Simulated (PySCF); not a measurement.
Timings for C2H6BNS2: PBE, B3LYP and more

C2H6BNS2 (SMILES NB1SCCS1) has 12 atoms, and is taken here as neutral and with spin multiplicity 1. An NMR calculation at the B3LYP/pcSseg-1 level (146 basis functions) needed 12 s in PySCF, on 1 thread of an Arm Neoverse V2. Every run below took under a minute.

Neighbour distances include: C–S 1.83 Å, B–S 1.82 to 1.83 Å, B–N 1.40 Å, C–C 1.51 Å. NMR calculations, run with PySCF 2.14.0 (with in-house routines). Settings: pcSseg-1 (146 functions); density fitting.

Method  Mean C shielding (ppm)  Mean H shielding (ppm)  HOMO–LUMO gap (eV)  Wall time  Hardware
LDA     135.6                   27.70                   4.69                13 s       1 thread, Arm Neoverse V2
PBE     135.4                   28.13                   4.78                16 s       1 thread, Arm Neoverse V2
B3LYP   135.9                   28.43                   6.45                12 s       1 thread, Arm Neoverse V2
PBE0    142.7                   28.27                   6.93                19 s       1 thread, Arm Neoverse N1

On like hardware and at like settings, B3LYP took about 0.74 times as long as PBE. A ratio under one can come from fewer iterations or a quieter host. No ratio to PBE is drawn for PBE0, since the runs differ in hardware.

Times are wall-clock times, each measured once on a host shared with other jobs, which makes it rough. Results belong to these settings; their convergence is not shown here.
